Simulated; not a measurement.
How long does MP2 take for LiMgBr?

LiMgBr has 3 atoms, and is taken here as neutral and with spin multiplicity 1. A run at the MP2/def2-TZVPD level took 5.2 s, on 1 thread of an Arm Neoverse V1. Every run below took under ten seconds.

Neighbour distances: Li–Br 2.06 Å, Li–Mg 2.73 Å. Single point with forces, computed with an electronic-structure code. Settings: def2-TZVPD. MP2 took 5.2 s on 1 thread of an Arm Neoverse V1. Result: energy −2780.06137 hartree, correlation energy −0.50884 hartree.

Another geometry was used too. Neighbour distances: Li–Br 2.09 Å, Li–Mg 2.50 Å. Single point with forces, run with an electronic-structure code. Settings: def2-TZVPD. HF took 1.7 s on 1 thread of an Arm Neoverse V2. Result: energy −2779.54941 hartree, dipole 4.14 D.

The MP2 run was launched with:
    dft run input.yaml --threads 1 --pin off --max-ram 2560MiB --backend cpu --events-out ev --progress --plain --runs-dir out

Times are wall-clock times, each measured once on a host shared with other jobs, which makes it rough. The times of the program are those of a development build of December 2026. Unless noted, its times include a search for a lower state from other starts. The results hold for the settings shown, and need not be converged.
